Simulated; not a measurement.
Timings for Ge4SiH12: PBE, RPA@PBE and more

Ge4SiH12 has 17 atoms, and is taken here as neutral and with spin multiplicity 1. A run at the RPA@PBE/def2-TZVP level (301 basis functions) finished in 12 s, on 4 threads of an Arm Neoverse V2, building on an earlier run.

Neighbour distances: Ge–Ge 2.42 to 2.43 Å, Ge–Si 2.38 Å, Ge–H 1.54 Å, Si–H 1.49 to 1.50 Å. Single points, run with an electronic-structure code. Settings: no search from other starts. Each run used 4 threads of an Arm Neoverse V2.

Method            Basis                       Energy (hartree)  Correlation energy (hartree)  HOMO–LUMO gap (eV)  Dipole (D)  Wall time  Notes
BLYP-D4           def2-TZVP (301 functions)   −8604.96359       –                             5.37                –           5.5 s      started from an earlier run
PBE-D4            def2-TZVP (301 functions)   −8603.32566       –                             5.46                –           4.6 s      started from an earlier run
r²SCAN-D4         def2-TZVP (301 functions)   −8604.68809       –                             5.94                –           9.5 s      started from an earlier run
HF                6-31G (145 functions)       −8595.92973       –                             12.36               –           2.0 s
B3LYP-D4          def2-TZVP (301 functions)   −8604.99611       –                             6.80                –           11 s       started from an earlier run
HSE06-D3(BJ)-ATM  def2-mTZVP (202 functions)  −8603.55405       –                             –                   0.07        14 s       unrestricted; also forces
PBE0-D4           def2-TZVP (301 functions)   −8603.58724       –                             7.24                –           12 s       started from an earlier run
MP2               def2-TZVP (301 functions)   −8598.55877       −1.14601                      –                   –           11 s       41 frozen orbitals; started from an earlier run
RPA@PBE           def2-TZVP (301 functions)   −8599.19050       −1.90578                      –                   –           12 s       41 frozen orbitals; started from an earlier run

No ratio to PBE-D4/def2-TZVP is drawn for the higher levels, because of different settings or a start from an earlier run.

The RPA@PBE/def2-TZVP run was launched with:
    dft run in.yaml --threads 4 --pin off --events-out ev --progress --plain --max-ram 4787MiB

Times are wall-clock times, each measured once on a host shared with other jobs, which makes it rough. The program was a development build of December 2026, and later builds may differ in speed. Results belong to these settings; their convergence is not shown here.
